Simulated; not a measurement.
# What r²SCAN and CCSD(T) cost for CH5InSi

CH5InSi has 8 atoms, and is taken here with a charge of +1 and with spin multiplicity 2. A run at the CCSD(T)/def2-SVP level (83 basis functions) took 20 s, on 1 thread of an Intel Xeon at 2.7 GHz. Every run below took under a minute.

Neighbour distances: In–C 2.43 Å, Si–C 1.90 Å, Si–H 1.49 Å, C–H 1.10 Å. Single points, computed with an electronic-structure code. Settings: unrestricted; core potential. Each one ran with 1 thread of an Intel Xeon at 2.7 GHz.
- PBE0 (def2-TZVPD, 181 functions; also forces): 23 s; energy −520.31547 hartree
- MP2 (def2-TZVPP, 193 functions; 10 frozen orbitals): 17 s; energy −519.25107 hartree, correlation energy −0.53345 hartree
- CCSD(T) (def2-SVP, 83 functions; 10 frozen orbitals): 20 s; energy −518.90609 hartree, correlation energy −0.34223 hartree

No ratio to PBE0/def2-TZVPD is drawn for MP2/def2-TZVPP or CCSD(T)/def2-SVP, since the runs differ in settings.

Another geometry was used too. Neighbour distances: In–C 2.60 Å, Si–C 1.89 Å, Si–H 1.47 Å, C–H 1.09 Å. Single point, computed with an electronic-structure code. Settings: def2-SVP (83 functions); unrestricted; no search from other starts; core potential. r²SCAN-D4 took 3.6 s on 1 thread of an Intel Xeon at 2.7 GHz. Result: energy −520.35274 hartree.

The CCSD(T)/def2-SVP run was launched with `dft run input.yaml --threads 1 --pin off --max-ram 2610MiB --events-out events.jsonl --progress --plain --runs-dir runs`.

Times are wall-clock times, each measured once on a host shared with other jobs, which makes it rough. The times of the program are those of a development build of December 2026. Unless noted, its times include a search for a lower state from other starts. Results belong to these settings; their convergence is not shown here.
